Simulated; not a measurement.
# Be2I5: results and run times by method

Be2I5 has 7 atoms, and is taken here with a charge of −1 and with spin multiplicity 1. A run at the RPA@PBE/def2-TZVPD level (339 basis functions) finished in 28 s, on 4 threads of an Arm Neoverse V2, building on an earlier run. Every run below took under a minute.

Neighbour distances: Be–I 2.28 to 2.66 Å. Single points, computed with an electronic-structure code. Settings: def2-TZVPD (339 functions); no search from other starts; core potential; started from an earlier run. Each run used 4 threads of an Arm Neoverse V2.

| Method | Energy (hartree) | Correlation energy (hartree) | HOMO–LUMO gap (eV) | Wall time | Notes |
| --- | --- | --- | --- | --- | --- |
| PBE-D4 | −1518.35703 | – | 3.90 | 8.0 s | also forces |
| r²SCAN-D4 | −1519.04000 | – | 4.51 | 13 s |  |
| B3LYP-D4 | −1518.97760 | – | 5.24 | 15 s |  |
| PBE0-D4 | −1518.50519 | – | 5.68 | 17 s |  |
| PBE-QIDH | −1517.74888 | – | – | 29 s | 20 frozen orbitals |
| MP2 | −1515.66203 | −2.65821 | – | 19 s | 20 frozen orbitals |
| RPA@PBE | −1516.28657 | −3.34479 | – | 28 s | 20 frozen orbitals |

No ratio to PBE-D4 is drawn for the higher levels, since the runs differ in settings.

The RPA@PBE run was launched with `dft run in.yaml --threads 4 --pin off --events-out ev --progress --plain --max-ram 4787MiB`.

Each time is the wall time of a single run on a shared host, where other jobs can slow it. The times of the program are those of a development build of December 2026. Results belong to these settings; their convergence is not shown here.
